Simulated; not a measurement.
# Pt3Se2S at 2 levels of theory: results, times and hardware

The system is a crystal of composition Pt3Se2S. A run at the r²SCAN level (6 atoms, 12×12×4 k mesh) needed 51 s, on 1 thread of an Intel Xeon Platinum 8488C (Sapphire Rapids). Every run below took under five minutes.

Cell: 6 atoms, space group P3m1, edges of 3.733, 3.733 and 10.066 Å, angles of 90°, 90° and 120°, 20.25 Å³ per atom. Single points with forces and stress, run with an electronic-structure code. Settings: a 12×12×4 k mesh; no spin polarisation. Hardware for each run: 1 thread of an Intel Xeon Platinum 8488C (Sapphire Rapids).

| Method | Basis | Gap (eV) | Pressure (GPa) | Largest force (eV/Å) | Wall time | Notes |
| --- | --- | --- | --- | --- | --- | --- |
| PBE | PAW, 420 eV | none | 0.0 | 0.007 | 2.6 min | also bands on a path, DOS, Bader charges, populations and fields on a grid |
| r²SCAN | PAW, 500 eV | none | −2.9 | 0.236 | 51 s |  |

No cost ratio is given, since the runs differ in settings.

The r²SCAN run was launched with `dft run input.yaml --threads 1 --pin off --max-ram 2560MiB --backend cpu --events-out ev --progress --plain --runs-dir out`.

Times are wall-clock times, each measured once on a shared host, where other jobs can slow it. The times of the program are those of a development build of December 2026. Results belong to these settings; their convergence is not shown here.
